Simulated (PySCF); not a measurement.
# C5H5F4O: results and run times by method

C5H5F4O (SMILES [O-]C1(C(F)F)CC1C(F)F) has 15 atoms, and is taken here with a charge of −1 and with spin multiplicity 1. An NMR calculation at the PBE0/pcSseg-1 level (195 basis functions) finished in 33 s in PySCF, on 1 thread of an Arm Neoverse V1. Every run below took under a minute.

Neighbour distances: C–F 1.37 to 1.39 Å, C–O 1.28 Å, C–C 1.48 to 1.57 Å, C–H 1.08 to 1.10 Å. NMR calculations, run with PySCF 2.14.0 (with in-house routines). Settings: density fitting. Hardware for each run: 1 thread of an Arm Neoverse V1.

| Method | Basis | Mean C shielding (ppm) | Mean H shielding (ppm) | HOMO–LUMO gap (eV) | Wall time | Notes |
| --- | --- | --- | --- | --- | --- | --- |
| B97-2 | pcseg-1 (165 functions) | 117.0 | 29.25 | 6.27 | 24 s |  |
| PBE0 | pcSseg-1 (195 functions) | 110.4 | 29.01 | 6.48 | 33 s | also field gradients |

No ratio is drawn from the two times, since the runs differ in settings.

Times are wall-clock times, each measured once on a host shared with other jobs, which makes it rough. Results belong to these settings; their convergence is not shown here.
